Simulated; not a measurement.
# The cost of calculations on Li8Nb7PO24

The system is a supercell of composition Li8Nb7PO24. A run at the HSE06 level (40 atoms, 1×1×1 shifted k mesh) needed 33 s, on 8 threads of an Intel Xeon Platinum 8488C (Sapphire Rapids), building on an earlier run.

Cell: 40 atoms, edges of 5.550, 11.101 and 11.101 Å, angles of 55.7°, 10.90 Å³ per atom. Single points with forces, run with an electronic-structure code. Settings: a 1×1×1 shifted k mesh; no spin polarisation. Each run used 8 threads of an Intel Xeon Platinum 8488C (Sapphire Rapids).

| Method | Basis | Gap (eV) | Largest force (eV/Å) | Wall time | Notes |
| --- | --- | --- | --- | --- | --- |
| PBE | PAW (an earlier set), 550 eV | 3.13 | 0.021 | 3.0 s |  |
| r²SCAN | PAW (an earlier set), 500 eV | 3.50 | 0.555 | 4.1 s |  |
| HSE06 | PAW (an earlier set), 420 eV | 4.60 | 0.979 | 33 s | started from an earlier run; also populations and analysis of states |

No ratio to PBE is drawn for r²SCAN or HSE06, since the runs differ in settings.

The HSE06 run was launched with `dft run input.yaml --threads 8 --pin off --max-ram 18841MiB --backend cpu --events-out ev --progress --plain --runs-dir out`.

Each time is the wall time of a single run on a shared host, where other jobs can slow it. The program was a development build of December 2026, and later builds may differ in speed. Gaps lie between the cell's highest filled and lowest empty level on the k mesh. The 1×1×1 mesh is coarse, and a denser one would cost more. The results hold for the settings shown, and need not be converged.
